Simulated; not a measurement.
# What LDA and CCSD(T) cost for CH6B2FGa

CH6B2FGa (SMILES C[B]([GaH2])BF) has 11 atoms, and is taken here as neutral and with spin multiplicity 1. A run at the CCSD(T)/def2-TZVPP level (256 basis functions) finished in 4.0 min, on 4 threads of an Arm Neoverse V2. Every run below took under five minutes.

Neighbour distances include: Ga–B 2.09 Å, B–F 1.33 Å, B–C 1.57 Å, B–B 1.67 Å. Single points, computed with an electronic-structure code. Each run used 4 threads of an Arm Neoverse V2.

| Method | Basis | Energy (hartree) | Correlation energy (hartree) | HOMO–LUMO gap (eV) | Dipole (D) | Wall time | Notes |
| --- | --- | --- | --- | --- | --- | --- | --- |
| LDA | def2-TZVPP (256 functions) | −2111.54396 | – | 2.86 | – | 1.5 s |  |
| revPBE-D4 | def2-TZVPP (256 functions) | −2116.00511 | – | 3.06 | – | 2.3 s |  |
| B97M-V | def2-TZVPP (256 functions) | −2115.81109 | – | 3.41 | – | 11 s |  |
| r²SCAN-D4 | def2-TZVPP (256 functions) | −2116.07316 | – | 3.51 | 1.67 | 5.5 s | also forces |
| HSE06-D4 | def2-TZVPP (256 functions) | −2115.70582 | – | 4.23 | – | 3.7 s |  |
| PBE0-D4 | def2-TZVPP (256 functions) | −2115.71752 | – | 4.99 | – | 3.5 s |  |
| r²SCANh-D4 | def2-TZVPP (256 functions) | −2116.05478 | – | 4.22 | – | 6.0 s |  |
| PBE-QIDH | def2-TZVPP (256 functions) | −2115.34559 | – | – | – | 7.0 s | 13 frozen orbitals |
| MP2 | def2-QZVPP (497 functions) | −2114.68810 | −1.14211 | – | – | 29 s | 13 frozen orbitals |
| RPA@PBE | def2-TZVPP (256 functions) | −2114.82815 | −1.40526 | – | – | 6.0 s | 13 frozen orbitals |
| CCSD(T) | def2-TZVPP (256 functions) | −2114.41576 | −0.91876 | – | – | 4.0 min | 13 frozen orbitals |

At the same numerical settings on the same kind of machine, PBE-QIDH/def2-TZVPP took about 4.8 times as long as LDA/def2-TZVPP, RPA@PBE/def2-TZVPP about 4.1 times and CCSD(T)/def2-TZVPP about 160 times. No ratio to LDA/def2-TZVPP is drawn for r²SCAN-D4/def2-TZVPP or MP2/def2-QZVPP, since the runs differ in settings.

The CCSD(T)/def2-TZVPP run was launched with `dft run in.yaml --threads 4 --pin off --events-out ev --progress --plain --max-ram 10444MiB`.

Each time is the wall time of a single run on a shared host, where other jobs can slow it. The times of the program are those of a development build of December 2026. Unless noted, its times include a search for a lower state from other starts. Results belong to these settings; their convergence is not shown here.
